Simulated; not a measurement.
# How long does r²SCAN take for Cs2PtBr6?

The system is a crystal of composition Cs2PtBr6. A relaxation of cell and atoms at the r²SCAN+rVV10 level (9 atoms, 6×6×6 k mesh) finished in 3.1 min, on 4 threads of an Intel Xeon 6975P-C (Granite Rapids). Every run below took under five minutes.

Starting cell: 9 atoms, space group I-42m, edges of 9.990 Å, angles of 139.3°, 139.3° and 58.9°, 46.60 Å³ per atom. Relaxation of cell and atoms, computed with an electronic-structure code. Settings: plane waves to 500 eV with PAW; a 6×6×6 k mesh; no spin polarisation. r²SCAN+rVV10 took 3.1 min on 4 threads of an Intel Xeon 6975P-C (Granite Rapids). Result: relaxed volume 46.93 Å³/atom, gap 0.44 eV.

Starting cell: 9 atoms, space group I-42m, edges of 10.717 Å, angles of 149.5°, 149.5° and 43.7°, 35.14 Å³ per atom. Relaxation of cell and atoms, computed with an electronic-structure code. Settings: plane waves to 420 eV with PAW; a 6×6×6 k mesh; no spin polarisation. PBEsol took 1.9 min on 4 threads of an Intel Xeon 6975P-C (Granite Rapids). Result: relaxed volume 46.60 Å³/atom, gap 0.33 eV.

The r²SCAN+rVV10 run was launched with `dft run input.yaml --threads 4 --pin off --max-ram 4608MiB --backend cpu --events-out ev --progress --plain --runs-dir out`.

Each time is the wall time of a single run on a shared host, where other jobs can slow it. The times of the program are those of a development build of December 2026. Gaps are read on the k mesh, which can miss the band edges. The results hold for the settings shown, and need not be converged.
